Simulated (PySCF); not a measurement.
# Timings for C4H10N: BLYP, PBE0 and more

C4H10N (SMILES CC[CH-]CN) has 15 atoms, and is taken here with a charge of −1 and with spin multiplicity 1. A run at the PBE0-D3(BJ)/ma-def2-TZVP level (235 basis functions) took 12 s in PySCF, on 1 thread of an Arm Neoverse V2. Every run below took under a minute.

Neighbour distances: C–N 1.51 Å, C–C 1.48 to 1.53 Å, N–H 1.02 to 1.03 Å, C–H 1.10 to 1.13 Å. Single points, run with PySCF 2.14.0 (with in-house routines). Settings: ma-def2-TZVP (235 functions); density fitting. Each one ran with 1 thread of an Arm Neoverse V2.
- BLYP-D3(BJ): 24 s; energy −213.12362 hartree, HOMO–LUMO gap 0.93 eV
- BHandHLYP: 12 s; energy −213.06252 hartree, HOMO–LUMO gap 3.10 eV
- PBE0-D3(BJ): 12 s; energy −212.95696 hartree, HOMO–LUMO gap 2.05 eV

At the same numerical settings on the same kind of machine, PBE0-D3(BJ) took about 0.51 times as long as BLYP-D3(BJ). A ratio under one can come from fewer iterations or a quieter host. The highest filled level lies above zero in at least one run, where the extra charge is then held only by the finite basis.

Each time is the wall time of a single run on a host shared with other jobs, which makes it rough. The results hold for the settings shown, and need not be converged.
